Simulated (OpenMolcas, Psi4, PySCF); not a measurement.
Timings for Si5H12: PBE, CCSD and more

Si5H12 has 17 atoms, and is taken here with a charge of +1 and with spin multiplicity 2. A run at the CCSD/6-31G* level (114 basis functions) took 6.1 min in Psi4, on 1 thread of an AMD EPYC 7571.

Neighbour distances: Si–Si 2.34 Å, Si–H 1.49 Å. Single points, computed with Psi4 1.11. Settings: 6-31G* (114 functions); unrestricted.

Method   Energy (hartree)  Correlation energy (hartree)  Wall time  Hardware                                             Notes
PBE      −1453.45089       –                             1.8 min    1 thread, Intel Xeon 6975P-C (Granite Rapids)
revPBE   −1453.92802       –                             95 s       1 thread, Intel Xeon 6975P-C (Granite Rapids)
HF       −1451.20911       –                             62 s       1 thread, Intel Xeon Platinum 8259CL (Cascade Lake)  also forces
ωB97X-V  −1453.98630       –                             23 min     1 thread, Intel Xeon 6975P-C (Granite Rapids)
MP2      −1451.59828       −0.38917                      56 s       1 thread, Intel Xeon Platinum 8259CL (Cascade Lake)  25 frozen orbitals
CCSD     −1451.69580       −0.48669                      6.1 min    1 thread, AMD EPYC 7571                              25 frozen orbitals

No ratio to PBE is drawn for ωB97X-V, MP2 or CCSD, since the runs differ in hardware or settings. MP2 gives 80 % of the correlation energy of CCSD.

The geometry is the same as above. Single points, computed with OpenMolcas 26.06. Settings: 6-31G* (114 functions); unrestricted. Each one ran with 1 thread of an Intel Xeon 6975P-C (Granite Rapids).

Method  Energy (hartree)
PBE     −1453.45089
r²SCAN  −1454.08741
HF      −1451.20911
PBE0    −1453.60491

The geometry is the same as above. Single points, computed with PySCF 2.14.0. Settings: 6-31G* (114 functions); unrestricted. Hardware for each run: 1 thread of an Arm Neoverse V1.

Method  Energy (hartree)
revPBE  −1453.92802
r²SCAN  −1454.08734
B3LYP   −1454.32914

The CCSD run was launched with:
    python run.py

Times are wall-clock times, each measured once on a shared host, where other jobs can slow it. The results hold for the settings shown, and need not be converged.
